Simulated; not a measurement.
Timings for CH6InNSe: LDA, CCSD(T) and more

CH6InNSe has 10 atoms, and is taken here as neutral and with spin multiplicity 1. A run at the CCSD(T)/def2-TZVPP level (244 basis functions) finished in 2.6 min, on 4 threads of an Intel Xeon Platinum 8488C (Sapphire Rapids).

Neighbour distances include: In–Se 3.27 Å, In–N 2.01 Å, In–C 2.15 Å, C–Se 1.96 Å. Single points, run with an electronic-structure code. Settings: core potential. Each run used 4 threads of an Intel Xeon Platinum 8488C (Sapphire Rapids).

Method      Basis                       Energy (hartree)  Correlation energy (hartree)  HOMO–LUMO gap (eV)  Dipole (D)  Wall time  Notes
LDA         def2-TZVPP (244 functions)  −2683.59766       –                             3.44                –           1.2 s
revPBE-D4   def2-TZVPP (244 functions)  −2688.02613       –                             3.55                –           1.9 s
B97M-V      def2-TZVPP (244 functions)  −2687.73862       –                             3.83                –           6.5 s
r²SCAN-D4   def2-TZVPP (244 functions)  −2688.18839       –                             3.98                1.64        3.6 s      also forces
HSE06-D4    def2-TZVPP (244 functions)  −2687.78607       –                             4.58                –           2.9 s
PBE0-D4     def2-TZVPP (244 functions)  −2687.79039       –                             5.32                –           3.2 s
r²SCANh-D4  def2-TZVPP (244 functions)  −2688.16644       –                             4.64                –           3.8 s
PBE-QIDH    def2-TZVPP (244 functions)  −2687.25114       –                             –                   –           5.5 s      15 frozen orbitals
MP2         def2-QZVPP (465 functions)  −2686.42448       −1.48650                      –                   –           21 s       15 frozen orbitals
RPA@PBE     def2-TZVPP (244 functions)  −2686.31223       −1.49090                      –                   –           6.0 s      15 frozen orbitals
CCSD(T)     def2-TZVPP (244 functions)  −2685.91032       −1.02618                      –                   –           2.6 min    15 frozen orbitals

At the same numerical settings on the same kind of machine, PBE-QIDH/def2-TZVPP took about 4.6 times as long as LDA/def2-TZVPP, RPA@PBE/def2-TZVPP about 5.0 times and CCSD(T)/def2-TZVPP about 130 times. No ratio to LDA/def2-TZVPP is drawn for r²SCAN-D4/def2-TZVPP or MP2/def2-QZVPP, since the runs differ in settings.

The CCSD(T)/def2-TZVPP run was launched with:
    dft run in.yaml --threads 4 --pin off --events-out ev --progress --plain --max-ram 10444MiB

Times are wall-clock times, each measured once on a shared host, where other jobs can slow it. The times of the program are those of a development build of December 2026. Unless noted, its times include a search for a lower state from other starts. The results hold for the settings shown, and need not be converged.
